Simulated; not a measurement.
BSiOClF at 2 levels of theory: results, times and hardware

BSiOClF (SMILES [O-]B(Cl)[Si]F) has 5 atoms, and is taken here with a charge of −1 and with spin multiplicity 3, which need not be its ground state. A run at the r²SCAN-D4/def2-SVPD level (117 basis functions) needed 1.9 s, on 2 threads of an Intel Xeon 6975P-C (Granite Rapids).

Neighbour distances: Si–F 1.72 Å, B–Cl 2.01 Å, B–Si 1.92 Å, B–O 1.24 Å. Single points, run with an electronic-structure code. Settings: unrestricted. Hardware for each run: 2 threads of an Intel Xeon 6975P-C (Granite Rapids).

Method     Basis                      Energy (hartree)  Wall time  Notes
r²SCAN-D4  def2-SVPD (117 functions)  −949.23059        1.9 s      no search from other starts
HF         STO-3G (33 functions)      −936.35778        0.20 s

No cost ratio is given, since the runs differ in settings.

The r²SCAN-D4/def2-SVPD run was launched with:
    dft run input.yaml --threads 2 --pin off --max-ram 4350MiB --events-out events.jsonl --progress --plain --runs-dir runs

Times are wall-clock times, each measured once on a shared host, where other jobs can slow it. The times of the program are those of a development build of December 2026. Unless noted, its times include a search for a lower state from other starts. The results hold for the settings shown, and need not be converged.
